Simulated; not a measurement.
# Timings for AlNH6O: PBE, CCSD(T) and more

AlNH6O has 9 atoms, and is taken here as neutral and with spin multiplicity 1. A run at the CCSD(T)/def2-TZVPP level (188 basis functions) finished in 43 s, on 2 threads of an Arm Neoverse V2.

Neighbour distances include: Al–O 1.74 Å, Al–N 2.04 Å, Al–H 1.60 Å, O–H 0.95 Å. Single points, run with an electronic-structure code. Each run used 2 threads of an Arm Neoverse V2.

| Method | Basis | Energy (hartree) | Correlation energy (hartree) | HOMO–LUMO gap (eV) | Wall time | Notes |
| --- | --- | --- | --- | --- | --- | --- |
| BLYP-D4 | def2-TZVPP (188 functions) | −376.13346 | – | – | 1.9 s |  |
| PBE-D4 | def2-TZVPP (188 functions) | −375.86715 | – | – | 1.9 s |  |
| B97M-V | def2-TZVPP (188 functions) | −376.07677 | – | – | 7.5 s |  |
| r²SCAN-D4 | def2-TZVPP (188 functions) | −376.06528 | – | – | 3.8 s |  |
| HF | STO-3G (25 functions) | −370.10868 | – | – | 0.10 s |  |
| B3LYP-D4 | def2-TZVPP (188 functions) | −376.20188 | – | – | 2.7 s |  |
| PBE0-D4 | def2-TZVPP (188 functions) | −375.89926 | – | 6.98 | 2.6 s |  |
| ωB97M-V | def2-TZVPP (188 functions) | −376.08607 | – | – | 8.5 s |  |
| PBE-QIDH | def2-TZVPP (188 functions) | −375.79607 | – | – | 4.7 s | 7 frozen orbitals |
| MP2 | def2-QZVPP (364 functions) | −375.50273 | −0.61401 | – | 16 s | 7 frozen orbitals |
| RPA@PBE | def2-TZVPP (188 functions) | −375.78226 | −0.94348 | – | 6.0 s | 7 frozen orbitals |
| CCSD(T) | def2-TZVPP (188 functions) | −375.49259 | −0.61822 | – | 43 s | 7 frozen orbitals |

On like hardware and at like settings, PBE-QIDH/def2-TZVPP took about 2.5 times as long as PBE-D4/def2-TZVPP, RPA@PBE/def2-TZVPP about 3.2 times and CCSD(T)/def2-TZVPP about 23 times. No ratio to PBE-D4/def2-TZVPP is drawn for MP2/def2-QZVPP, since the runs differ in settings.

The CCSD(T)/def2-TZVPP run was launched with `dft run in.yaml --threads 2 --pin off --events-out ev --progress --plain --max-ram 4352MiB`.

Times are wall-clock times, each measured once on a shared host, where other jobs can slow it. The times of the program are those of a development build of December 2026. Unless noted, its times include a search for a lower state from other starts. Results belong to these settings; their convergence is not shown here.
